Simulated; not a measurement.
# Ge2NH: results and run times by method

Ge2NH has 4 atoms, and is taken here with a charge of +1 and with spin multiplicity 2. A run at the CCSDT(Q)/cc-pVDZ level (73 basis functions) finished in 3.4 min, on 1 thread of an Arm Neoverse V2. Every run below took under five minutes.

Neighbour distances: Ge–Ge 2.33 Å, Ge–N 1.70 Å, N–H 1.02 Å. Single points, computed with an electronic-structure code.

| Method | Basis | Energy (hartree) | Correlation energy (hartree) | Wall time | Hardware | Notes |
| --- | --- | --- | --- | --- | --- | --- |
| PBE | cc-pVDZ (73 functions) | −4208.25850 | – | 10 s | 1 thread, Arm Neoverse V2 | unrestricted |
| r²SCAN | cc-pVDZ (73 functions) | −4208.88174 | – | 21 s | 1 thread, Arm Neoverse V2 | unrestricted |
| HF | cc-pVDZ (73 functions) | −4205.37349 | – | 29 s | 1 thread, Arm Neoverse V2 | unrestricted |
| B3LYP | cc-pVDZ (73 functions) | −4209.02801 | – | 13 s | 1 thread, Arm Neoverse V2 | unrestricted |
| PBE0 | cc-pVDZ (73 functions) | −4208.34580 | – | 12 s | 1 thread, Arm Neoverse V2 | unrestricted |
| ωB97M-V | cc-pVDZ (73 functions) | −4208.68667 | – | 45 s | 1 thread, Arm Neoverse V2 | unrestricted |
| B2PLYP | cc-pVDZ (73 functions) | −4208.04867 | – | 18 s | 1 thread, Arm Neoverse V2 | 29 frozen orbitals; unrestricted |
| MP2 | 6-31G (69 functions) | −4204.92418 | −0.22749 | 17 s | 1 thread, Arm Neoverse V1 | 29 frozen orbitals; restricted open-shell; also forces |
| RPA@PBE | cc-pVDZ (73 functions) | −4205.81917 | −0.52872 | 14 s | 1 thread, Arm Neoverse V2 | 29 frozen orbitals; unrestricted |
| MRCISD+Q(9,9) | cc-pVDZ (73 functions) | −4205.69967 | – | 42 s | 1 thread, Arm Neoverse V2 | frozen core; restricted open-shell |
| CCSD(T) | cc-pVDZ (73 functions) | −4205.69782 | −0.32433 | 81 s | 1 thread, Arm Neoverse V2 | 29 frozen orbitals; unrestricted |
| CCSDT(Q) | cc-pVDZ (73 functions) | −4205.70515 | −0.36091 | 3.4 min | 1 thread, Arm Neoverse V2 | 29 frozen orbitals; restricted open-shell |

No ratio to PBE/cc-pVDZ is drawn for the higher levels, because of different hardware or settings or searches for a lower state. ⟨S²⟩ of the unrestricted determinant reaches 1.53, against 0.75 for a pure spin state. The T1 diagnostic reaches 0.090, so coupled cluster is less dependable here than usual.

The CCSDT(Q)/cc-pVDZ run was launched with `dft run in.yaml --threads 1 --pin off --events-out ev --progress --plain --max-ram 2393MiB`.

Each time is the wall time of a single run on a shared host, where other jobs can slow it. The times of the program are those of a development build of December 2026. Unless noted, its times include a search for a lower state from other starts. Results belong to these settings; their convergence is not shown here.
